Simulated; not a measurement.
# How long does CCSD(T) take for Si4H9O3Cl?

Si4H9O3Cl has 17 atoms, and is taken here as neutral and with spin multiplicity 1. A run at the CCSD(T)/def2-TZVPP level (429 basis functions) took 9.5 s, on one NVIDIA H100 GPU and 11 threads of an AMD EPYC 7R13 (Zen 3). Every run below took under ten seconds.

Neighbour distances: Si–Cl 2.05 Å, Si–O 1.61 to 1.64 Å, Si–H 1.48 Å. Single points, run with an electronic-structure code. Each one ran with one NVIDIA H100 GPU and 11 threads of an AMD EPYC 7R13 (Zen 3).

| Method | Basis | Energy (hartree) | Correlation energy (hartree) | HOMO–LUMO gap (eV) | Wall time | Notes |
| --- | --- | --- | --- | --- | --- | --- |
| BLYP-D4 | def2-TZVPP (429 functions) | −1849.71712 | – | – | 1.9 s |  |
| PBE-D4 | def2-TZVPP (429 functions) | −1848.70478 | – | – | 2.1 s |  |
| B97M-V | def2-TZVPP (429 functions) | −1849.26908 | – | – | 2.5 s |  |
| r²SCAN-D4 | def2-TZVPP (429 functions) | −1849.50888 | – | – | 2.4 s |  |
| B3LYP-D4 | def2-TZVPP (429 functions) | −1849.88435 | – | – | 2.1 s |  |
| PBE0-D4 | def2-TZVPP (429 functions) | −1848.87006 | – | 8.75 | 2.0 s |  |
| ωB97M-V | def2-TZVPP (429 functions) | −1849.57258 | – | – | 2.7 s |  |
| B2PLYP | def2-TZVPP (429 functions) | −1848.99782 | – | – | 2.7 s | 28 frozen orbitals |
| MP2 | def2-QZVPP (791 functions) | −1847.14491 | −1.48078 | – | 3.7 s | 28 frozen orbitals |
| RPA@PBE | def2-TZVPP (429 functions) | −1847.77556 | −2.29231 | – | 3.3 s | 28 frozen orbitals |
| CCSD(T) | def2-TZVPP (429 functions) | −1847.09847 | −1.49741 | – | 9.5 s | 28 frozen orbitals |

No ratio to PBE-D4/def2-TZVPP is drawn for the higher levels, because of different settings or a GPU on a shared host.

The CCSD(T)/def2-TZVPP run was launched with `dft run in.yaml --threads 11 --pin off --events-out ev --progress --plain --max-ram 166912MiB --backend cuda --devices 0, --max-vram 75GiB`.

Each time is the wall time of a single run on a host shared with other jobs, which makes it rough. The times of the program are those of a development build of December 2026. Unless noted, its times include a search for a lower state from other starts. The results hold for the settings shown, and need not be converged.
